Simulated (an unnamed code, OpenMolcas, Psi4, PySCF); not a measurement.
# BBrF2: results and run times by method

BBrF2 (SMILES FB(F)Br) has 4 atoms, and is taken here as neutral and with spin multiplicity 1. A run at the CCSD(T)/aug-cc-pVDZ level (105 basis functions) finished in 26 s in the unnamed code, on 1 thread of an Arm Neoverse V1.

Neighbour distances: B–Br 1.90 Å, B–F 1.31 Å. Single points, run with the unnamed code. Settings: aug-cc-pVDZ (105 functions). Each one ran with 1 thread of an Arm Neoverse V1.

| Method | Energy (hartree) | Correlation energy (hartree) | HOMO–LUMO gap (eV) | Wall time | Notes |
| --- | --- | --- | --- | --- | --- |
| PBE | −2798.22855 | – | 6.17 | 8.1 s |  |
| revPBE | −2798.54274 | – | 6.23 | 8.1 s |  |
| r²SCAN | −2798.72994 | – | 6.96 | 17 s |  |
| HF | −2796.13183 | – | 13.48 | 4.8 s |  |
| HSE06 | −2798.31729 | – | 7.78 | 13 s |  |
| r²SCAN0 | −2798.70243 | – | 9.08 | 23 s |  |
| ωB97M-V | −2798.64993 | – | 11.88 | 76 s |  |
| B2PLYP | −2798.26114 | – | – | 14 s | 12 frozen orbitals |
| MP2 | −2796.75344 | −0.62161 | – | 5.7 s | 12 frozen orbitals |
| RPA@PBE0 | −2796.95349 | −0.84303 | – | 19 s | 12 frozen orbitals |
| CCSD(T) | −2796.78294 | −0.65111 | – | 26 s | 12 frozen orbitals |

On like hardware and at like settings, ωB97M-V took about 9.3 times as long as PBE, B2PLYP about 1.8 times and MP2 about 0.70 times. A ratio under one can come from fewer iterations or a quieter host. No ratio to PBE is drawn for r²SCAN0, RPA@PBE0 or CCSD(T), because of different settings or possibly different loads on the hosts. MP2 gives 95 % of the correlation energy of CCSD(T).

The geometry is the same as above. Single points, run with Psi4 1.11. Settings: aug-cc-pVDZ (105 functions).

| Method | Energy (hartree) | Correlation energy (hartree) | HOMO–LUMO gap (eV) | Dipole (D) | Hardware | Notes |
| --- | --- | --- | --- | --- | --- | --- |
| PBE | −2798.22855 | – | 6.17 | 0.21 | 1 thread, AMD EPYC 7R43 (Zen 3) | also forces |
| r²SCAN | −2798.73012 | – | 6.96 | 0.17 | 1 thread, AMD EPYC 9R45 (Zen 5) | also forces |
| HF | −2796.13183 | – | 13.48 | 0.24 | 1 thread, AMD EPYC 7R43 (Zen 3) |  |
| PBE0 | −2798.32186 | – | 8.57 | 0.24 | 1 thread, AMD EPYC 9R45 (Zen 5) | also forces |
| B2PLYP | −2798.26117 | – | – | – | 1 thread, AMD EPYC 7R43 (Zen 3) | 12 frozen orbitals; density fitting for correlation |
| MP2 | −2796.75344 | −0.62161 | – | – | 1 thread, AMD EPYC 7R43 (Zen 3) | 12 frozen orbitals |
| MP3 | −2796.75948 | −0.62764 | – | – | 1 thread, Intel Xeon Platinum 8375C (Ice Lake) | 12 frozen orbitals |
| CCSD | −2796.76613 | −0.63430 | – | – | 1 thread, Intel Xeon Platinum 8375C (Ice Lake) | 12 frozen orbitals |

MP2 gives 98 % of the correlation energy of CCSD.

The geometry is the same as above. Single points, computed with PySCF 2.14.0. Settings: aug-cc-pVDZ (105 functions). Hardware for each run: 1 thread of an Arm Neoverse V1.

| Method | Energy (hartree) | Correlation energy (hartree) | HOMO–LUMO gap (eV) | Dipole (D) | Notes |
| --- | --- | --- | --- | --- | --- |
| PBE | −2798.22855 | – | 6.17 | 0.21 |  |
| r²SCAN | −2798.72995 | – | 6.96 | 0.17 |  |
| B3LYP | −2798.87179 | – | 8.04 | 0.25 |  |
| B2PLYP | −2798.26114 | – | – | – | 12 frozen orbitals |
| CCSD(T) | −2796.78294 | −0.65111 | – | – | 12 frozen orbitals |

The geometry is the same as above. Single points, run with OpenMolcas 26.06. Settings: aug-cc-pVDZ (105 functions). Each run used 1 thread of an Arm Neoverse V2.

| Method | Energy (hartree) | Correlation energy (hartree) | HOMO–LUMO gap (eV) | Dipole (D) | Notes |
| --- | --- | --- | --- | --- | --- |
| PBE | −2798.22854 | – | 6.17 | 0.21 | also forces |
| r²SCAN | −2798.73001 | – | 6.96 | 0.17 | also forces |
| HF | −2796.13183 | – | 13.48 | 0.24 | also forces |
| B3LYP | −2798.87179 | – | 8.04 | 0.25 | also forces |
| B2PLYP | −2798.26113 | – | – | – | 12 frozen orbitals |
| MP2 | −2796.75344 | −0.62161 | – | – | 12 frozen orbitals |
| CCSD(T) | −2796.78294 | −0.65111 | – | – | 12 frozen orbitals; Cholesky decomposition |

The CCSD(T) (unnamed code) run was launched with `dft run in.yaml --threads 1 --pin off --max-ram 3480MiB --events-out events.jsonl --progress --plain --runs-dir runs`.

Times are wall-clock times, each measured once on a shared host, where other jobs can slow it. The times of the unnamed code are those of a development build of December 2026. Unless noted, its times include a search for a lower state from other starts. Results belong to these settings; their convergence is not shown here.
